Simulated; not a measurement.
# How long does PBE0-DH take for C4H9ClGeO?

C4H9ClGeO (SMILES CC(C)(C)[O][Ge][Cl]) has 16 atoms, and is taken here as neutral and with spin multiplicity 3, which need not be its ground state. A run at the PBE0-DH/def2-SVP level (165 basis functions) finished in 80 s, on 4 threads of an AMD EPYC 7R13 (Zen 3). Every run below took under five minutes.

Neighbour distances include: Ge–Cl 2.23 Å, Ge–O 1.75 Å, C–O 1.44 Å, C–C 1.52 Å. Single points, run with an electronic-structure code. Settings: unrestricted. Each run used 4 threads of an AMD EPYC 7R13 (Zen 3).
- ωB97X (cc-pVDZ, 160 functions): 26 s; energy −2770.18000 hartree
- PBE0-DH (def2-SVP, 165 functions; 19 frozen orbitals; also forces): 80 s; energy −2768.82304 hartree

No cost ratio is given, since the runs differ in settings.

The PBE0-DH/def2-SVP run was launched with `dft run in.yaml --threads 4 --pin off --events-out ev --progress --plain --max-ram 66560MiB --backend cpu`.

Times are wall-clock times, each measured once on a shared host, where other jobs can slow it. The program was a development build of December 2026, and later builds may differ in speed. Unless noted, its times include a search for a lower state from other starts. Results belong to these settings; their convergence is not shown here.
